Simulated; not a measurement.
# CH5ClNSi at 2 levels of theory: results, times and hardware

CH5ClNSi has 9 atoms, and is taken here with a charge of −1 and with spin multiplicity 1. A run at the B97M-V/STO-3G level (33 basis functions) took 1.7 s, on 4 threads of an Arm Neoverse V2.

Neighbour distances include: Si–Cl 2.08 Å, Si–N 1.71 Å, C–N 1.45 Å, Si–H 1.49 Å. Single points with forces, computed with an electronic-structure code. Each run used 4 threads of an Arm Neoverse V2.
- wPBEh (6-31++G**, 110 functions): 2.1 s; energy −845.23115 hartree
- B97M-V (STO-3G, 33 functions): 1.7 s; energy −835.80490 hartree

No cost ratio is given, since the runs differ in settings.

The B97M-V/STO-3G run was launched with `dft run in.yaml --threads 4 --pin off --events-out ev --progress --plain --max-ram 10444MiB`.

Times are wall-clock times, each measured once on a host shared with other jobs, which makes it rough. The program was a development build of December 2026, and later builds may differ in speed. Unless noted, its times include a search for a lower state from other starts. Results belong to these settings; their convergence is not shown here.
